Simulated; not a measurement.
How long does HSE06 take for CdSiO3?

The system is a crystal of composition CdSiO3. A run at the HSE06 level (5 atoms, 4×4×4 k mesh) needed 7.7 s, on 4 threads of an Arm Neoverse V1. Every run below took under a minute.

Cell: 5 atoms, space group Pm-3m, edges of 3.577 Å, angles of 90°, 9.16 Å³ per atom. Single points with forces and stress, run with an electronic-structure code. Settings: no spin polarisation.

Method  Basis        k mesh  Gap (eV)  Pressure (GPa)  Wall time  Hardware                                            Notes
PBE     PAW, 420 eV  6×6×6   0.75      8.2             0.58 s     4 threads, Arm Neoverse V1
r²SCAN  PAW, 500 eV  6×6×6   1.46      0.0             2.0 s      2 threads, Arm Neoverse V2
HSE06   PAW, 420 eV  4×4×4   2.46      −0.9            7.7 s      4 threads, Arm Neoverse V1
HSE06   PAW, 420 eV  4×4×4   2.46      −0.9            29 s       1 × NVIDIA H100 + 2 threads, AMD EPYC 7R13 (Zen 3)  also bands on a path

No ratio to PBE is drawn for r²SCAN, HSE06 (CPU) or HSE06 (GPU), since the runs differ in hardware or settings.

The HSE06 (CPU) run was launched with:
    dft run input.yaml --threads 4 --pin off --max-ram 4608MiB --backend cpu --events-out ev --progress --plain --runs-dir out

Times are wall-clock times, each measured once on a host shared with other jobs, which makes it rough. Other jobs may have used the GPU too. The times of the program are those of a development build of December 2026. Gaps are read on the k mesh, which can miss the band edges. Results belong to these settings; their convergence is not shown here.
